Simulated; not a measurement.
# Timings for WO4: PBE, PBE0 and more

WO4 has 5 atoms, and is taken here with a charge of −1 and with spin multiplicity 2. A run at the PBE0-D4/def2-SVPD level (127 basis functions) finished in 5.9 s, on 4 threads of an AMD EPYC 9R14 (Zen 4). Every run below took under a minute.

Neighbour distances: W–O 1.75 to 1.90 Å. Single points, run with an electronic-structure code. Settings: unrestricted; core potential. Each one ran with 4 threads of an AMD EPYC 9R14 (Zen 4).

| Method | Basis | Energy (hartree) | Wall time | Notes |
| --- | --- | --- | --- | --- |
| LDA | def2-TZVPPD | −366.15223 | 11 s |  |
| PBE-D4 | def2-TZVPPD | −368.12257 | 14 s |  |
| r²SCAN-D4 | def2-TZVPPD | −368.26371 | 26 s |  |
| B3LYP-D4 | def2-TZVPPD | −368.38182 | 20 s |  |
| PBE0-D4 | def2-SVPD (127 functions) | −367.64430 | 5.9 s |  |
| ωB97M-V | def2-TZVPPD | −368.16968 | 40 s |  |
| B2PLYP | def2-TZVPPD | −368.06281 | 18 s | 4 frozen orbitals |

No ratio to PBE-D4/def2-TZVPPD is drawn for the higher levels, because of different settings or searches for a lower state.

The PBE0-D4/def2-SVPD run was launched with `dft run input.yaml --threads 4 --pin off --max-ram 10240MiB --backend cpu --events-out ev --progress --plain --runs-dir out`.

Each time is the wall time of a single run on a host shared with other jobs, which makes it rough. The times of the program are those of a development build of December 2026. Unless noted, its times include a search for a lower state from other starts. The results hold for the settings shown, and need not be converged.
